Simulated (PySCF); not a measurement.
# Timings for C3H6OSe: PBE, BHandHLYP and more

C3H6OSe (SMILES C1C[Se]CO1) has 11 atoms, and is taken here as neutral and with spin multiplicity 1. An NMR calculation at the BHandHLYP/pcSseg-1 level (139 basis functions) needed 7.9 s in PySCF, on 1 thread of an Intel Xeon 6975P-C (Granite Rapids). Every run below took under a minute.

Neighbour distances: C–Se 1.96 to 2.00 Å, C–O 1.38 to 1.40 Å, C–C 1.53 Å, C–H 1.10 to 1.11 Å. NMR calculations, run with PySCF 2.14.0 (with in-house routines). Settings: pcSseg-1 (139 functions); density fitting. Hardware for each run: 1 thread of an Intel Xeon 6975P-C (Granite Rapids).

| Method | Mean C shielding (ppm) | Mean H shielding (ppm) | HOMO–LUMO gap (eV) | Wall time |
| --- | --- | --- | --- | --- |
| BP86 | 114.4 | 27.30 | 4.06 | 12 s |
| PBE | 115.1 | 27.23 | 4.05 | 13 s |
| BHandHLYP | 124.8 | 27.78 | 8.28 | 7.9 s |

With matching settings and hardware, BHandHLYP took about 0.62 times as long as PBE. A ratio under one can come from fewer iterations or a quieter host.

Each time is the wall time of a single run on a host shared with other jobs, which makes it rough. Results belong to these settings; their convergence is not shown here.
